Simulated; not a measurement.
# CH3F2Y: results and run times by method

CH3F2Y (SMILES [CH3][Y]([F])[F]) has 7 atoms, and is taken here as neutral and with spin multiplicity 3, which need not be its ground state. A run at the CCSD(T)/def2-SVP level (88 basis functions) needed 2.9 min, on 1 thread of an Arm Neoverse V2.

Neighbour distances: Y–F 1.99 Å, Y–C 2.35 Å, C–H 1.10 Å. Single points, run with an electronic-structure code. Settings: def2-SVP (88 functions); unrestricted; core potential. Hardware for each run: 1 thread of an Arm Neoverse V2.

| Method | Energy (hartree) | Correlation energy (hartree) | Wall time | Notes |
| --- | --- | --- | --- | --- |
| PBE | −277.52716 | – | 17 s |  |
| revPBE | −277.72198 | – | 18 s |  |
| HF | −276.24362 | – | 5.7 s |  |
| MP2 | −276.92225 | −0.67864 | 4.5 s | 3 frozen orbitals |
| CCSD(T) | −276.96309 | −0.71947 | 2.9 min | 3 frozen orbitals |

No ratio to PBE is drawn for MP2 or CCSD(T), because of different settings or searches for a lower state. MP2 gives 94 % of the correlation energy of CCSD(T).

The CCSD(T) run was launched with `dft run molecule.yaml --threads 1 --pin off --max-ram 2610MiB --events-out events.jsonl --progress --plain --runs-dir runs`.

Each time is the wall time of a single run on a host shared with other jobs, which makes it rough. The times of the program are those of a development build of December 2026. Unless noted, its times include a search for a lower state from other starts. The results hold for the settings shown, and need not be converged.
